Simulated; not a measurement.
# ZnSi53: results and run times by method

The system is a supercell of composition ZnSi53. A run at the HSE06 level (54 atoms, 1×1×1 shifted k mesh) finished in 34 s, on one NVIDIA H100 GPU and 4 threads of an AMD EPYC 7R13 (Zen 3), building on an earlier run. Every run below took under a minute.

Cell: 54 atoms, edges of 11.603 Å, angles of 60°, 20.46 Å³ per atom. Single points with forces, run with an electronic-structure code. Settings: spin-polarised; total moment held. Hardware for each run: one NVIDIA H100 GPU and 4 threads of an AMD EPYC 7R13 (Zen 3).
- r²SCAN (plane waves to 500 eV with PAW (an earlier set); 2×2×2 shifted mesh): 4.8 s; no gap, largest force 0.061 eV/Å, net moment 2.00 μB
- HSE06 (plane waves to 420 eV with PAW (an earlier set); 1×1×1 shifted mesh; started from an earlier run; also populations, field gradients and analysis of states): 34 s; largest force 0.896 eV/Å

No ratio is drawn from the two times, since the runs differ in settings. At one k point in this cell, the results of HSE06 may be off.

Times are wall-clock times, each measured once on a host shared with other jobs, which makes it rough. Other jobs may have used the GPU too. The program was a development build of December 2026, and later builds may differ in speed. With spin, its times can include a search for a lower state. The results hold for the settings shown, and need not be converged.
